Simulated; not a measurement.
What r²SCAN and CCSD(T) cost for CH4FLiSi

CH4FLiSi has 8 atoms, and is taken here as neutral and with spin multiplicity 1. A run at the CCSD(T)/def2-TZVP level (137 basis functions) took 40 s, on 1 thread of an Intel Xeon at 2.5 GHz (Skylake/Cascade Lake). Every run below took under a minute.

Neighbour distances include: Si–F 1.75 Å, Si–C 1.79 Å, Li–Si 2.52 Å, Li–F 1.81 Å. Single points, computed with an electronic-structure code. Each run used 1 thread of an Intel Xeon at 2.5 GHz (Skylake/Cascade Lake).

Method   Basis                       Energy (hartree)  Correlation energy (hartree)  HOMO–LUMO gap (eV)  Dipole (D)  Wall time  Notes
PBE0     def2-TZVPD (173 functions)  −437.21699        –                             4.91                3.72        13 s       also forces
CCSD(T)  def2-TZVP (137 functions)   −436.79126        −0.64092                      –                   –           40 s       7 frozen orbitals

No ratio is drawn from the two times, since the runs differ in settings.

Another geometry was used too. Neighbour distances include: Si–F 1.74 Å, Si–C 1.84 Å, Li–Si 2.62 Å, Li–F 1.90 Å. Single point, run with an electronic-structure code. Settings: def2-SVP (75 functions); no search from other starts. r²SCAN-D4 took 4.2 s on 1 thread of an Intel Xeon at 2.5 GHz (Skylake/Cascade Lake). Result: energy −437.12326 hartree.

The CCSD(T)/def2-TZVP run was launched with:
    dft run input.yaml --threads 1 --pin off --max-ram 2610MiB --events-out events.jsonl --progress --plain --runs-dir runs

Times are wall-clock times, each measured once on a shared host, where other jobs can slow it. The program was a development build of December 2026, and later builds may differ in speed. Unless noted, its times include a search for a lower state from other starts. Results belong to these settings; their convergence is not shown here.
